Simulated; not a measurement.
# The cost of calculations on CH5B2Cl

CH5B2Cl (SMILES BB(C)Cl) has 9 atoms, and is taken here as neutral and with spin multiplicity 1. A run at the CCSD(T)/def2-TZVPP level (205 basis functions) finished in 74 s, on 2 threads of an Arm Neoverse V1. Every run below took under five minutes.

Neighbour distances include: B–Cl 1.78 Å, B–C 1.56 Å, B–B 1.66 Å, C–H 1.09 to 1.10 Å. Single points, computed with an electronic-structure code. Hardware for each run: 2 threads of an Arm Neoverse V1.

| Method | Basis | Energy (hartree) | Correlation energy (hartree) | HOMO–LUMO gap (eV) | Dipole (D) | Wall time | Notes |
| --- | --- | --- | --- | --- | --- | --- | --- |
| LDA | def2-TZVPP (205 functions) | −548.59721 | – | 3.55 | – | 1.4 s |  |
| revPBE-D4 | def2-TZVPP (205 functions) | −550.96899 | – | 3.85 | – | 2.6 s |  |
| B97M-V | def2-TZVPP (205 functions) | −550.97187 | – | 4.42 | – | 10 s |  |
| r²SCAN-D4 | def2-TZVPP (205 functions) | −550.97158 | – | 4.42 | 1.44 | 5.5 s | also forces |
| HSE06-D4 | def2-TZVPP (205 functions) | −550.77648 | – | 5.31 | – | 3.5 s |  |
| LC-ωPBE | def2-TZVPP (205 functions) | −550.86865 | – | 11.20 | – | 3.0 s |  |
| PBE0-D4 | def2-TZVPP (205 functions) | −550.79124 | – | 6.10 | – | 3.3 s |  |
| PBE-QIDH | def2-TZVPP (205 functions) | −550.68864 | – | – | – | 6.0 s | 8 frozen orbitals |
| MP2 | def2-QZVPP (391 functions) | −550.32622 | −0.60364 | – | – | 22 s | 8 frozen orbitals |
| RPA@PBE | def2-TZVPP (205 functions) | −550.65355 | −0.98830 | – | – | 6.0 s | 8 frozen orbitals |
| CCSD(T) | def2-TZVPP (205 functions) | −550.34299 | −0.63725 | – | – | 74 s | 8 frozen orbitals |

On like hardware and at like settings, PBE-QIDH/def2-TZVPP took about 4.3 times as long as LDA/def2-TZVPP, RPA@PBE/def2-TZVPP about 4.3 times and CCSD(T)/def2-TZVPP about 53 times. No ratio to LDA/def2-TZVPP is drawn for r²SCAN-D4/def2-TZVPP or MP2/def2-QZVPP, since the runs differ in settings.

The CCSD(T)/def2-TZVPP run was launched with `dft run in.yaml --threads 2 --pin off --events-out ev --progress --plain --max-ram 4352MiB`.

Each time is the wall time of a single run on a shared host, where other jobs can slow it. The program was a development build of December 2026, and later builds may differ in speed. Unless noted, its times include a search for a lower state from other starts. Results belong to these settings; their convergence is not shown here.
